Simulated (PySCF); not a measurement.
NdHO2 at 2 levels of theory: results, times and hardware

NdHO2 has 4 atoms, and is taken here with a charge of −1 and with spin multiplicity 1. A run at the r²SCAN level (64 basis functions) needed 4.9 s in PySCF, on 2 threads of an Intel Xeon Platinum 8259CL (Cascade Lake), building on an earlier run. Every run below took under ten seconds.

Neighbour distances: Nd–O 2.04 to 2.34 Å, O–H 0.96 Å. Single points with forces, computed with PySCF 2.14.0. Settings: Nd lcecp-0-SVP with ECP50, O def2-SVP, H def2-SVP (64 functions); density fitting; 4 f electrons in the core, outside the multiplicity; started from an earlier run. Each one ran with 2 threads of an Intel Xeon Platinum 8259CL (Cascade Lake).

Method  Energy (hartree)  HOMO–LUMO gap (eV)  Wall time
TPSS    −178.75988        0.68                5.2 s
r²SCAN  −178.67088        0.93                4.9 s

No ratio is drawn from the two times, because of a start from an earlier run. The highest filled level lies above zero in at least one run, where the extra charge is then held only by the finite basis.

The r²SCAN run was launched with:
    OMP_NUM_THREADS=2 python run.py

Each time is the wall time of a single run on a host shared with other jobs, which makes it rough. The results hold for the settings shown, and need not be converged.
